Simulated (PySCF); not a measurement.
What LC-ωPBE and PBE0 cost for CH6P2Si

CH6P2Si (SMILES [H]P=PC[SiH3]) has 10 atoms, and is taken here as neutral and with spin multiplicity 1. A TDDFT calculation at the PBE0/def2-SVPD level (140 basis functions) took 7.8 s in PySCF, on 1 thread of an Arm Neoverse V2.

Neighbour distances include: P–P 2.03 Å, C–P 1.85 Å, Si–C 1.91 Å, P–H 1.40 Å. TDDFT calculations with polarisability, run with PySCF 2.14.0 (with in-house routines). Settings: def2-SVPD (140 functions); density fitting. Each one ran with 1 thread of an Arm Neoverse V2.

Method   Lowest singlet excitation (eV)  HOMO–LUMO gap (eV)  Wall time  Notes
LC-ωPBE  3.61                            9.06                22 s       1 singlet and 5 triplets; also fields on a grid
PBE0     3.59                            4.64                7.8 s      6 singlets and 2 triplets
X3LYP    3.65                            4.39                7.3 s      6 singlets and 5 triplets; Tamm–Dancoff

No ratio to LC-ωPBE is drawn for PBE0 or X3LYP, since the runs differ in settings.

Each time is the wall time of a single run on a host shared with other jobs, which makes it rough. Results belong to these settings; their convergence is not shown here.
